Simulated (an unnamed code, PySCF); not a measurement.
# The cost of calculations on C5H11Al

C5H11Al (SMILES [AlH2][CH]1CCCC1) has 17 atoms, and is taken here as neutral and with spin multiplicity 1.

Neighbour distances: Al–C 2.00 Å, C–C 1.53 to 1.54 Å, Al–H 1.55 Å, C–H 1.09 to 1.10 Å. Single points, computed with the unnamed code. Each run used 4 threads of an Arm Neoverse V1.
- r²SCAN-D4 (def2-SVP, 143 functions; no search from other starts): 2.4 s; energy −439.18278 hartree
- HF (STO-3G, 45 functions): 0.20 s; energy −432.47698 hartree

No ratio is drawn from the two times, since the runs differ in settings.

Another geometry was used too. Neighbour distances: Al–C 1.97 Å, C–C 1.52 to 1.55 Å, Al–H 1.60 Å, C–H 1.10 to 1.11 Å. NMR calculation, run with PySCF 2.14.0 (with in-house routines). Settings: pcSseg-1 (164 functions); density fitting; continuum solvent, water; PBE0. Result: mean C shielding 155.5 ppm, mean H shielding 29.10 ppm, HOMO–LUMO gap 6.02 eV.

The r²SCAN-D4/def2-SVP run was launched with `dft run input.yaml --threads 4 --pin off --max-ram 7830MiB --events-out events.jsonl --progress --plain --runs-dir runs`.

Times are wall-clock times, each measured once on a host shared with other jobs, which makes it rough. The times of the unnamed code are those of a development build of December 2026. Unless noted, its times include a search for a lower state from other starts. Results belong to these settings; their convergence is not shown here.
